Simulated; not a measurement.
Timings for GeNH2SF: HF and r²SCAN

GeNH2SF (SMILES FS.[NH+]#[Ge-]) has 6 atoms, and is taken here as neutral and with spin multiplicity 1. A run at the r²SCAN-D4/def2-SVP level (88 basis functions) took 1.8 s, on 2 threads of an Arm Neoverse V1. Every run below took under ten seconds.

Neighbour distances: Ge–N 1.66 Å, S–F 1.69 Å, S–H 1.40 Å, N–H 1.00 Å. No bond of normal length joins HSF and GeNH, which come within 1.71 Å. Single points, computed with an electronic-structure code. Each one ran with 2 threads of an Arm Neoverse V1.

Method     Basis                    Energy (hartree)  Wall time  Notes
r²SCAN-D4  def2-SVP (88 functions)  −2630.31265       1.8 s      no search from other starts
HF         STO-3G (39 functions)    −2597.74960       0.20 s

No cost ratio is given, since the runs differ in settings.

The r²SCAN-D4/def2-SVP run was launched with:
    dft run input.yaml --threads 2 --pin off --max-ram 4350MiB --events-out events.jsonl --progress --plain --runs-dir runs

Each time is the wall time of a single run on a host shared with other jobs, which makes it rough. The times of the program are those of a development build of December 2026. Unless noted, its times include a search for a lower state from other starts. Results belong to these settings; their convergence is not shown here.
